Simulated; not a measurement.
# Timings for ZnAl15N16: PBE, HSE06 and more

The system is a supercell of composition ZnAl15N16. A run at the HSE06 level (32 atoms, 1×1×1 shifted k mesh) took 26 s, on one NVIDIA H100 GPU and 2 threads of an AMD EPYC 7R13 (Zen 3), building on an earlier run. Every run below took under a minute.

Cell: 32 atoms, edges of 6.260, 6.260 and 10.036 Å, angles of 90°, 90° and 120°, 10.65 Å³ per atom. Single points with forces, computed with an electronic-structure code. Settings: a 1×1×1 shifted k mesh; spin-polarised; total moment held. Hardware for each run: one NVIDIA H100 GPU and 2 threads of an AMD EPYC 7R13 (Zen 3).

| Method | Basis | Gap (eV) | Largest force (eV/Å) | Net moment (μB) | Wall time | Notes |
| --- | --- | --- | --- | --- | --- | --- |
| LDA | PAW, 420 eV | 0.11 | 0.173 | 1.00 | 6.3 s |  |
| PBE | PAW, 550 eV | 0.15 | 0.018 | 1.00 | 3.3 s |  |
| r²SCAN | PAW, 500 eV | 0.26 | 0.165 | 1.00 | 7.2 s |  |
| HSE06 | PAW, 420 eV | 0.98 | 0.449 | 1.00 | 26 s | started from an earlier run; also populations, field gradients and analysis of states |

No ratio to PBE is drawn for r²SCAN or HSE06, since the runs differ in settings. From LDA to HSE06 the gap goes from 0.11 to 0.98 eV. At one k point in this cell, the results of HSE06 may be off.

Each time is the wall time of a single run on a shared host, where other jobs can slow it. Other jobs may have used the GPU too. The times of the program are those of a development build of December 2026. With spin, its times can include a search for a lower state. Gaps lie between the cell's highest filled and lowest empty level on the k mesh. The 1×1×1 mesh is coarse, and a denser one would cost more. Results belong to these settings; their convergence is not shown here.
